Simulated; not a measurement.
# The cost of calculations on C4H10O5

C4H10O5 (SMILES O.O=CCO.O=CCO) has 19 atoms, and is taken here as neutral and with spin multiplicity 1. A geometry optimisation at the PBE0-D4/def2-TZVP level (339 basis functions) needed 4.8 min, on 4 threads of an Arm Neoverse V2. Every run below took under five minutes.

Neighbour distances at the start: C–O 1.22 to 1.42 Å, C–C 1.52 Å, O–H 0.98 to 1.01 Å, C–H 1.11 to 1.13 Å. No bond of normal length joins H2O, C2H4O2 and C2H4O2, which come within 1.66 Å. Geometry optimisations, computed with an electronic-structure code.
- PBE-D4 (def2-SVP, 176 functions): 70 s on 4 threads of an Arm Neoverse N1; energy −533.55152 hartree, dipole 2.48 D
- HF (6-31G*, 155 functions): 2.2 min on 4 threads of an Arm Neoverse N1; energy −531.56032 hartree, dipole 3.23 D
- PBE0-D4 (def2-TZVP, 339 functions): 4.8 min on 4 threads of an Arm Neoverse V2; energy −534.18081 hartree, dipole 2.71 D

No ratio to PBE-D4/def2-SVP is drawn for PBE0-D4/def2-TZVP, since the runs differ in hardware and settings.

The PBE0-D4/def2-TZVP run was launched with `dft run input.yaml --threads 4 --pin off --max-ram 10240MiB --backend cpu --events-out ev --progress --plain --runs-dir out`.

Times are wall-clock times, each measured once on a shared host, where other jobs can slow it. The times of the program are those of a development build of December 2026. Unless noted, its times include a search for a lower state from other starts. The results hold for the settings shown, and need not be converged.
